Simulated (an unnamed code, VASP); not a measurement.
# Timings for Na2PdBr4: r²SCAN

The system is a crystal of composition Na2PdBr4. A relaxation of cell and atoms at the r²SCAN+rVV10 level (7 atoms, 6×6×6 k mesh) needed 56 s in the unnamed code, on 4 threads of an AMD EPYC 7R43 (Zen 3).

Starting cell: 7 atoms, space group I4/mmm, edges of 8.168 Å, angles of 143.2°, 143.2° and 53°, 27.71 Å³ per atom. Relaxation of cell and atoms, run with the unnamed code. Settings: plane waves to 500 eV with PAW; a 6×6×6 k mesh; no spin polarisation. r²SCAN+rVV10 took 56 s on 4 threads of an AMD EPYC 7R43 (Zen 3). Result: relaxed volume 27.74 Å³/atom, no gap.

Another cell: 7 atoms, edges of 8.137, 8.094 and 8.089 Å, angles of 142.9°, 142.2° and 53.9°, 27.94 Å³ per atom. Single point with forces, stress and fields on a grid, run with VASP 6.6.1. Settings: plane waves to 500 eV with PAW (Br, Na_pv, Pd); a 6×6×6 k mesh; no spin polarisation; PBEsol. Result: no gap, pressure 0.0 GPa, largest force 0.007 eV/Å.

The r²SCAN+rVV10 run was launched with `dft run input.yaml --threads 4 --pin off --max-ram 4608MiB --backend cpu --events-out ev --progress --plain --runs-dir out`.

Each time is the wall time of a single run on a shared host, where other jobs can slow it. The unnamed code was a development build of December 2026, and later builds may differ in speed. The results hold for the settings shown, and need not be converged.
